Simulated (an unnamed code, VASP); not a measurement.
# LuGe: results and run times by method

The system is a crystal of composition LuGe. A run at the r²SCAN level (2 atoms, 6×6×6 k mesh) finished in 3.4 s in the unnamed code, on 1 thread of an Arm Neoverse V2.

Starting cell: 2 atoms, space group Fm-3m, edges of 4.051 Å, angles of 60°, 23.50 Å³ per atom. Relaxation of cell and atoms, computed with VASP 6.6.1. Settings: plane waves to 600 eV with PAW (Ge_d, Lu); a 10×10×10 k mesh; no spin polarisation; PBE. Result: relaxed volume 23.72 Å³/atom, no gap.

Another cell: 2 atoms, space group Fm-3m, edges of 4.006 Å, angles of 60°, 22.72 Å³ per atom. Single point with forces and stress, computed with the unnamed code. Settings: plane waves to 500 eV with PAW; a 6×6×6 k mesh; no spin polarisation. r²SCAN took 3.4 s on 1 thread of an Arm Neoverse V2. Result: no gap, pressure 1.4 GPa.

The r²SCAN run was launched with `dft run input.yaml --threads 1 --pin off --max-ram 2560MiB --backend cpu --events-out ev --progress --plain --runs-dir out`.

Each time is the wall time of a single run on a shared host, where other jobs can slow it. The times of the unnamed code are those of a development build of December 2026. Results belong to these settings; their convergence is not shown here.
